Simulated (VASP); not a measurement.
Timings for Sb6As8: PBE, HSE06 and more

The system is an interface cell of composition Sb6As8. A run at the HSE06 level (14 atoms, 3×3×1 k mesh) needed 14 min in VASP, on one NVIDIA H100 GPU and 4 MPI ranks on an AMD EPYC 7R13 (Zen 3).

Cell: 14 atoms, edges of 7.085, 7.085 and 21.250 Å, angles of 90°, 90° and 120°. Single points with forces and stress, run with VASP 6.6.1. Settings: no spin polarisation.

Method        Basis                 k mesh  Gap (eV)  Largest force (eV/Å)  Wall time  Hardware                                               Notes
PBE           PAW (As, Sb), 400 eV  6×6×1   1.12      0.537                 49 min     1 MPI rank, Intel Xeon Platinum 8259CL (Cascade Lake)  also fields on a grid
r²SCAN+rVV10  PAW (As, Sb), 440 eV  6×6×1   1.36      0.126                 54 min     1 MPI rank, Intel Xeon (Emerald Rapids)
HSE06         PAW (As, Sb), 400 eV  3×3×1   1.69      0.285                 14 min     1 × NVIDIA H100 + 4 MPI ranks, AMD EPYC 7R13 (Zen 3)   PRECFOCK = Fast

No ratio to PBE is drawn for r²SCAN+rVV10 or HSE06, since the runs differ in hardware and settings. The times of r²SCAN+rVV10 and HSE06 include a first step with PBE, which took 11 min and 1.9 min. A busy host probably lengthened the run of HSE06.

Each step of the HSE06 run was launched with:
    mpirun -np 4 vasp_std > vasp.out

Times are wall-clock times, each measured once on a shared host, where other jobs can slow it. Other jobs may have used the GPU too. Gaps lie between the cell's highest filled and lowest empty level on the k mesh. Results belong to these settings; their convergence is not shown here.
